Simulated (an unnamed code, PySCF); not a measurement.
# PF2: results and run times by method

PF2 has 3 atoms, and is taken here as neutral and with spin multiplicity 2. A run at the CCSD(T)/def2-QZVPP level (184 basis functions) finished in 3.1 s in the unnamed code, on one NVIDIA H100 GPU and 2 threads of an AMD EPYC 7R13 (Zen 3).

Neighbour distances: P–F 1.58 Å. Single points, computed with the unnamed code. Settings: unrestricted.

| Method | Basis | Energy (hartree) | Correlation energy (hartree) | Wall time | Hardware | Notes |
| --- | --- | --- | --- | --- | --- | --- |
| LDA | cc-pVDZ (46 functions) | −538.51516 | – | 1.3 s | 1 thread, Intel Xeon at 2.5 GHz |  |
| PBE | cc-pVDZ (46 functions) | −540.70324 | – | 2.0 s | 1 thread, Intel Xeon at 2.5 GHz |  |
| r²SCAN | cc-pVDZ (46 functions) | −540.93989 | – | 4.2 s | 1 thread, Intel Xeon at 2.5 GHz |  |
| HF | cc-pVDZ (46 functions) | −539.63927 | – | 1.5 s | 1 thread, Intel Xeon at 2.5 GHz |  |
| B3LYP | cc-pVDZ (46 functions) | −541.06243 | – | 2.6 s | 1 thread, Intel Xeon at 2.5 GHz |  |
| PBE0 | cc-pVDZ (46 functions) | −540.72966 | – | 2.7 s | 1 thread, Intel Xeon at 2.5 GHz |  |
| ωB97M-V | cc-pVDZ (46 functions) | −540.98389 | – | 8.6 s | 1 thread, Intel Xeon at 2.5 GHz |  |
| B2PLYP | cc-pVDZ (46 functions) | −540.77490 | – | 3.4 s | 1 thread, Intel Xeon at 2.5 GHz | 7 frozen orbitals |
| MP2 | cc-pVDZ (46 functions) | −540.10390 | −0.46463 | 1.2 s | 1 thread, Intel Xeon at 2.5 GHz | 7 frozen orbitals |
| RPA@PBE | cc-pVDZ (46 functions) | −540.30814 | −0.70501 | 2.6 s | 1 thread, Intel Xeon at 2.5 GHz | 7 frozen orbitals |
| CCSD(T) | cc-pVDZ (46 functions) | −540.12817 | −0.48890 | 4.2 s | 1 thread, Intel Xeon at 2.5 GHz | 7 frozen orbitals |
| CCSD(T) | def2-QZVPP (184 functions) | −540.48910 | −0.70831 | 3.1 s | 1 × NVIDIA H100 + 2 threads, AMD EPYC 7R13 (Zen 3) | 7 frozen orbitals |
| CCSDT(Q) | cc-pVDZ (46 functions) | −540.12997 | −0.49069 | 2.1 min | 1 thread, Intel Xeon at 2.5 GHz | 7 frozen orbitals |

No ratio to PBE/cc-pVDZ is drawn for the higher levels, because of different hardware or settings or searches for a lower state. CCSDT(Q)/cc-pVDZ lies 1.80 millihartree below CCSD(T)/cc-pVDZ.

Neighbour distances at the start: P–F 1.58 Å. Geometry optimisations, computed with the unnamed code. Settings: aug-cc-pV(T+d)Z (147 functions); unrestricted.

| Method | Energy (hartree) | Correlation energy (hartree) | Dipole (D) | Wall time | Hardware | Notes |
| --- | --- | --- | --- | --- | --- | --- |
| r²SCAN | −541.05963 | – | 0.85 | 12 s | 4 threads, Arm Neoverse V2 |  |
| B3LYP | −541.18550 | – | 1.07 | 10 s | 4 threads, Arm Neoverse V2 |  |
| B2PLYP | −540.94892 | – | – | 9.6 s | 4 threads, AMD EPYC 9R45 (Zen 5) | 7 frozen orbitals |
| MP2 | −540.39651 | −0.63851 | – | 5.9 s | 4 threads, AMD EPYC 9R45 (Zen 5) | 7 frozen orbitals |

No ratio to r²SCAN is drawn for B3LYP, B2PLYP or MP2, because of different hardware or possibly different numbers of steps.

Neighbour distances: P–F 1.58 Å. Single points, computed with PySCF 2.14.0. Settings: def2-TZVPPD (128 functions); unrestricted; density fitting. Each one ran with 1 thread of an Intel Xeon at 2.5 GHz (Skylake/Cascade Lake).

| Method | Energy (hartree) | Correlation energy (hartree) | Dipole (D) | Notes |
| --- | --- | --- | --- | --- |
| PBE-D4 | −540.83030 | – | 0.80 |  |
| r²SCAN-D4 | −541.06336 | – | 0.82 |  |
| ωB97M-V | −541.10732 | – | 1.00 |  |
| B2PLYP | −540.94764 | – | – | 7 frozen orbitals |
| CCSD(T) | −540.41768 | −0.65588 | – | 7 frozen orbitals |

Neighbour distances: P–F 1.58 Å. The geometry need not be a minimum. Single points, run with the unnamed code. Each one ran with 1 thread of an Intel Xeon at 2.5 GHz.

| Method | Basis | Energy (hartree) | Wall time | Notes |
| --- | --- | --- | --- | --- |
| PBE | cc-pVDZ (46 functions) | −540.70258 | 3.2 s | unrestricted |
| FIC-NEVPT4(SD)(5,4) | STO-3G (19 functions) | −533.03300 | 3.8 s | restricted open-shell |

No ratio is drawn from the two times, since the runs differ in settings. A busy host probably lengthened the run of PBE/cc-pVDZ.

The CCSD(T)/def2-QZVPP run was launched with `dft run in.yaml --threads 2 --pin off --events-out ev --progress --plain --max-ram 23808MiB --backend cuda --devices 0, --max-vram 18GiB`.

Each time is the wall time of a single run on a host shared with other jobs, which makes it rough. Other jobs may have used the GPU too. The unnamed code was a development build of December 2026, and later builds may differ in speed. Unless noted, its times include a search for a lower state from other starts. Results belong to these settings; their convergence is not shown here.
